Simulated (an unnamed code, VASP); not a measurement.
# What PBE and HSE06 cost for BSi16O32

The system is a supercell of composition BSi16O32. A run at the HSE06 level (49 atoms, 1×1×1 k mesh) took 56 s in the unnamed code, on 8 threads of an Arm Neoverse V2, building on an earlier run.

Cell: 49 atoms, edges of 10.098 Å, angles of 119.6°, 119.6° and 90.7°, 14.95 Å³ per atom. Single points with forces, run with the unnamed code. Settings: a 1×1×1 k mesh; spin-polarised; total moment held. Each one ran with 8 threads of an Arm Neoverse V2.
- PBE (plane waves to 420 eV with PAW (an earlier set); started from an earlier run): 2.5 s; gap 1.52 eV, largest force 0.015 eV/Å, net moment 1.00 μB
- r²SCAN (plane waves to 500 eV with PAW (an earlier set)): 13 s; gap 2.04 eV, largest force 0.429 eV/Å, net moment 1.00 μB
- HSE06 (plane waves to 420 eV with PAW (an earlier set); started from an earlier run; also populations, field gradients and analysis of states): 56 s; gap 2.92 eV, largest force 0.520 eV/Å, net moment 1.00 μB

No ratio to PBE is drawn for r²SCAN or HSE06, since the runs differ in settings. The gap is 1.40 eV wider with HSE06 than with PBE.

The cell is the same as above. Single points with forces, stress and populations, computed with VASP 6.6.1. Settings: plane waves to 520 eV with PAW (B, O, Si); a 1×1×1 k mesh; spin-polarised; total moment held.
- PBE: pressure 0.4 GPa, largest force 0.109 eV/Å, net moment 1.00 μB
- HSE06 (PRECFOCK = Fast; also field gradients): pressure −4.3 GPa, largest force 0.519 eV/Å, net moment 1.00 μB

The HSE06 (unnamed code) run was launched with `dft run input.yaml --threads 8 --pin off --max-ram 18841MiB --backend cpu --events-out ev --progress --plain --runs-dir out`.

Times are wall-clock times, each measured once on a shared host, where other jobs can slow it. The times of the unnamed code are those of a development build of December 2026. With spin, its times can include a search for a lower state. Gaps lie between the cell's highest filled and lowest empty level on the k mesh. The 1×1×1 mesh is coarse, and a denser one would cost more. Results belong to these settings; their convergence is not shown here.
